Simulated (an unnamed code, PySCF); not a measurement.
# Timings for C5H7BCl2: r²SCAN and more

C5H7BCl2 (SMILES ClB(Cl)C1CC2CC21) has 15 atoms, and is taken here as neutral and with spin multiplicity 1. An NMR calculation at the PBE0/pcSseg-1 level (185 basis functions) finished in PySCF.

Neighbour distances: B–Cl 1.72 Å, C–C 1.50 to 1.56 Å, B–C 1.58 Å, C–H 1.08 to 1.10 Å. Single points, run with the unnamed code. Each one ran with 4 threads of an Arm Neoverse V1.

| Method | Basis | Energy (hartree) | Wall time | Notes |
| --- | --- | --- | --- | --- |
| r²SCAN-D4 | def2-SVP (155 functions) | −1139.38855 | 2.8 s | no search from other starts |
| HF | STO-3G (55 functions) | −1124.67946 | 0.24 s |  |

No ratio is drawn from the two times, since the runs differ in settings.

Another geometry was used too. Neighbour distances: B–Cl 1.72 Å, C–C 1.50 to 1.57 Å, B–C 1.58 Å, C–H 1.08 to 1.09 Å. NMR calculation with field gradients and fields on a grid, run with PySCF 2.14.0 (with in-house routines). Settings: pcSseg-1 (185 functions); density fitting; PBE0. Result: mean C shielding 163.3 ppm, mean H shielding 30.29 ppm, HOMO–LUMO gap 6.53 eV.

The r²SCAN-D4/def2-SVP run was launched with `dft run input.yaml --threads 4 --pin off --max-ram 7830MiB --events-out events.jsonl --progress --plain --runs-dir runs`.

Times are wall-clock times, each measured once on a host shared with other jobs, which makes it rough. The unnamed code was a development build of December 2026, and later builds may differ in speed. Unless noted, its times include a search for a lower state from other starts. The results hold for the settings shown, and need not be converged.
